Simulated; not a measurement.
# What r²SCAN and CCSD(T) cost for C3H2Ga

C3H2Ga (SMILES [CH]=C=[CH][Ga]) has 6 atoms, and is taken here as neutral and with spin multiplicity 2. A run at the CCSD(T)/def2-SVP level (84 basis functions) took 28 s, on 2 threads of an Intel Xeon at 2.5 GHz (Skylake/Cascade Lake). Every run below took under five minutes.

Neighbour distances: Ga–C 2.06 Å, C–C 1.24 to 1.37 Å, C–H 1.07 to 1.10 Å. Single points, computed with an electronic-structure code. Settings: unrestricted. Each one ran with 2 threads of an Intel Xeon at 2.5 GHz (Skylake/Cascade Lake).
- PBE0 (def2-TZVPD, 183 functions; also forces): 19 s; energy −2039.89263 hartree, dipole 0.40 D
- MP2 (def2-TZVPP, 169 functions; 12 frozen orbitals): 70 s; energy −2038.57187 hartree, correlation energy −0.61561 hartree
- CCSD(T) (def2-SVP, 84 functions; 12 frozen orbitals): 28 s; energy −2038.16631 hartree, correlation energy −0.58753 hartree

No ratio to PBE0/def2-TZVPD is drawn for MP2/def2-TZVPP or CCSD(T)/def2-SVP, since the runs differ in settings. ⟨S²⟩ of the unrestricted determinant reaches 0.98, against 0.75 for a pure spin state.

Another geometry was used too. Neighbour distances: Ga–C 2.12 Å, C–C 1.23 to 1.37 Å, C–H 1.05 to 1.09 Å. Single point, computed with an electronic-structure code. Settings: def2-SVP (84 functions); unrestricted; no search from other starts. r²SCAN-D4 took 4.8 s on 2 threads of an Intel Xeon at 2.5 GHz (Skylake/Cascade Lake). Result: energy −2039.83493 hartree.

The CCSD(T)/def2-SVP run was launched with `dft run input.yaml --threads 2 --pin off --max-ram 4350MiB --events-out events.jsonl --progress --plain --runs-dir runs`.

Times are wall-clock times, each measured once on a shared host, where other jobs can slow it. The program was a development build of December 2026, and later builds may differ in speed. Unless noted, its times include a search for a lower state from other starts. Results belong to these settings; their convergence is not shown here.
